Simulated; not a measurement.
# The cost of calculations on MgSiH4S

MgSiH4S has 7 atoms, and is taken here as neutral and with spin multiplicity 1. A run at the CCSD(T)/def2-TZVPP level (172 basis functions) took 12 s, on 2 threads of an AMD EPYC 9R45 (Zen 5). Every run below took under a minute.

Neighbour distances: Mg–Si 2.51 Å, S–H 1.34 to 1.35 Å, Si–H 1.56 Å. No bond of normal length joins MgSiH2 and H2S, which come within 2.52 Å. Single points, computed with an electronic-structure code. Settings: def2-TZVPP (172 functions). Each run used 2 threads of an AMD EPYC 9R45 (Zen 5).

| Method | Energy (hartree) | Correlation energy (hartree) | HOMO–LUMO gap (eV) | Wall time | Notes |
| --- | --- | --- | --- | --- | --- |
| PBE-D4 | −889.68954 | – | – | 0.65 s |  |
| r²SCAN-D4 | −890.04305 | – | – | 1.2 s |  |
| B3LYP-D4 | −890.20501 | – | – | 0.90 s |  |
| PBE0-D4 | −889.76344 | – | 3.31 | 0.95 s |  |
| ωB97M-V | −890.05963 | – | – | 2.9 s |  |
| CCSD(T) | −888.94446 | −0.59973 | – | 12 s | 11 frozen orbitals |

On like hardware and at like settings, ωB97M-V took about 2.3 times as long as r²SCAN-D4, and CCSD(T) about 9.2 times. No ratio to r²SCAN-D4 is drawn for B3LYP-D4 or PBE0-D4, because of a very short run.

The CCSD(T) run was launched with `dft run in.yaml --threads 2 --pin off --events-out ev --progress --plain --max-ram 4352MiB`.

Each time is the wall time of a single run on a host shared with other jobs, which makes it rough. The program was a development build of December 2026, and later builds may differ in speed. Unless noted, its times include a search for a lower state from other starts. The results hold for the settings shown, and need not be converged.
